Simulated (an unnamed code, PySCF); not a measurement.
C4H6FOP: results and run times by method

C4H6FOP (SMILES CC1=C(F)P1(C)=O) has 13 atoms, and is taken here as neutral and with spin multiplicity 1.

Neighbour distances include: P–O 1.46 Å, C–P 1.80 to 1.82 Å, C–F 1.33 Å, C–C 1.34 to 1.47 Å. Single points, computed with the unnamed code. Each one ran with 4 threads of an Arm Neoverse V1.

Method     Basis                     Energy (hartree)  Wall time  Notes
r²SCAN-D4  def2-SVP (132 functions)  −671.84240        1.8 s      no search from other starts
HF         STO-3G (45 functions)     −661.68851        0.18 s

No cost ratio is given, since the runs differ in settings.

Neighbour distances include: P–O 1.46 Å, C–P 1.80 to 1.82 Å, C–F 1.33 Å, C–C 1.34 to 1.47 Å. NMR calculation with field gradients and fields on a grid, computed with PySCF 2.14.0 (with in-house routines). Settings: pcSseg-1 (156 functions); density fitting; PBE0. Result: mean C shielding 94.0 ppm, mean H shielding 29.70 ppm, HOMO–LUMO gap 7.65 eV.

The r²SCAN-D4/def2-SVP run was launched with:
    dft run input.yaml --threads 4 --pin off --max-ram 7830MiB --events-out events.jsonl --progress --plain --runs-dir runs

Each time is the wall time of a single run on a host shared with other jobs, which makes it rough. The times of the unnamed code are those of a development build of December 2026. Unless noted, its times include a search for a lower state from other starts. Results belong to these settings; their convergence is not shown here.
